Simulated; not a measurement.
# How long does PBE0 take for CH5BIN?

CH5BIN has 9 atoms, and is taken here as neutral and with spin multiplicity 1. A geometry optimisation at the PBE0/def2-SVP level (93 basis functions) took 47 s, on 2 threads of an Arm Neoverse V1. Every run below took under a minute.

Neighbour distances at the start include: B–I 2.13 Å, C–N 1.39 Å, B–C 1.59 Å, N–H 1.06 to 1.09 Å. Geometry optimisations, run with an electronic-structure code. Settings: def2-SVP (93 functions); core potential.

| Method | Energy (hartree) | Dipole (D) | Wall time | Hardware |
| --- | --- | --- | --- | --- |
| revPBE | −418.33853 | 2.01 | 24 s | 2 threads, Intel Xeon Platinum 8488C (Sapphire Rapids) |
| PBE0 | −418.20015 | 2.03 | 47 s | 2 threads, Arm Neoverse V1 |

No cost ratio is given, since the runs differ in hardware.

The PBE0 run was launched with `dft run input.yaml --threads 2 --pin off --max-ram 3072MiB --backend cpu --events-out ev --progress --plain --runs-dir out`.

Each time is the wall time of a single run on a shared host, where other jobs can slow it. The program was a development build of December 2026, and later builds may differ in speed. Unless noted, its times include a search for a lower state from other starts. The results hold for the settings shown, and need not be converged.
